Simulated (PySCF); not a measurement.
# The cost of calculations on C5H4O4

C5H4O4 (SMILES O=COC1C=COC1=O) has 13 atoms, and is taken here as neutral and with spin multiplicity 1. A run at the B3LYP/def2-SVP level (146 basis functions) finished in 8.8 s in PySCF, on 1 thread of an Arm Neoverse V2. Every run below took under a minute.

Neighbour distances: C–O 1.19 to 1.43 Å, C–C 1.33 to 1.55 Å, C–H 1.07 to 1.10 Å. Single point, computed with PySCF 2.14.0 (with in-house routines). Settings: def2-SVP (146 functions); density fitting; continuum solvent, chloroform. B3LYP took 8.8 s on 1 thread of an Arm Neoverse V2. Result: energy −493.44678 hartree, HOMO–LUMO gap 6.06 eV, dipole 4.88 D.

The geometry is the same as above. NMR calculation with field gradients, computed with PySCF 2.14.0 (with in-house routines). Settings: pcSseg-1 (173 functions); density fitting; continuum solvent, chloroform. KT2 took 18 s on 1 thread of an Arm Neoverse V2. Result: mean C shielding 55.4 ppm, mean H shielding 25.07 ppm, HOMO–LUMO gap 4.26 eV.

Times are wall-clock times, each measured once on a host shared with other jobs, which makes it rough. The results hold for the settings shown, and need not be converged.
